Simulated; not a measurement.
# CHF2MgSi at 2 levels of theory: results, times and hardware

CHF2MgSi has 6 atoms, and is taken here with a charge of −1 and with spin multiplicity 1. A run at the r²SCAN-D4/def2-SVPD level (119 basis functions) needed 3.9 s, on 2 threads of an Intel Xeon at 2.5 GHz (Skylake/Cascade Lake). Every run below took under ten seconds.

Neighbour distances include: Mg–Si 2.55 Å, Si–F 1.68 Å, Mg–F 1.80 Å, Si–C 1.70 Å. Single points, run with an electronic-structure code. Hardware for each run: 2 threads of an Intel Xeon at 2.5 GHz (Skylake/Cascade Lake).

| Method | Basis | Energy (hartree) | Wall time | Notes |
| --- | --- | --- | --- | --- |
| r²SCAN-D4 | def2-SVPD (119 functions) | −727.48545 | 3.9 s | no search from other starts |
| HF | STO-3G (34 functions) | −716.39939 | 0.35 s |  |

No cost ratio is given, since the runs differ in settings.

The r²SCAN-D4/def2-SVPD run was launched with `dft run input.yaml --threads 2 --pin off --max-ram 4350MiB --events-out events.jsonl --progress --plain --runs-dir runs`.

Each time is the wall time of a single run on a shared host, where other jobs can slow it. The program was a development build of December 2026, and later builds may differ in speed. Unless noted, its times include a search for a lower state from other starts. Results belong to these settings; their convergence is not shown here.
